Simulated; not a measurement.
# The cost of calculations on AlSnSiH6

AlSnSiH6 has 9 atoms, and is taken here as neutral and with spin multiplicity 2. A run at the r²SCAN-D4/def2-SVP level (92 basis functions) finished in 3.9 s, on 2 threads of an Arm Neoverse V2. Every run below took under ten seconds.

Neighbour distances: Sn–Si 2.55 Å, Al–Sn 2.81 Å, Si–H 1.49 Å, Al–H 1.54 to 1.73 Å. Single points, run with an electronic-structure code. Settings: unrestricted. Each run used 2 threads of an Arm Neoverse V2.
- r²SCAN-D4 (def2-SVP, 92 functions; no search from other starts; core potential): 3.9 s; energy −749.58445 hartree
- HF (STO-3G, 51 functions): 1.6 s; energy −6491.20687 hartree

No cost ratio is given, since the runs differ in settings.

The r²SCAN-D4/def2-SVP run was launched with `dft run input.yaml --threads 2 --pin off --max-ram 4350MiB --events-out events.jsonl --progress --plain --runs-dir runs`.

Times are wall-clock times, each measured once on a shared host, where other jobs can slow it. The program was a development build of December 2026, and later builds may differ in speed. Unless noted, its times include a search for a lower state from other starts. Results belong to these settings; their convergence is not shown here.
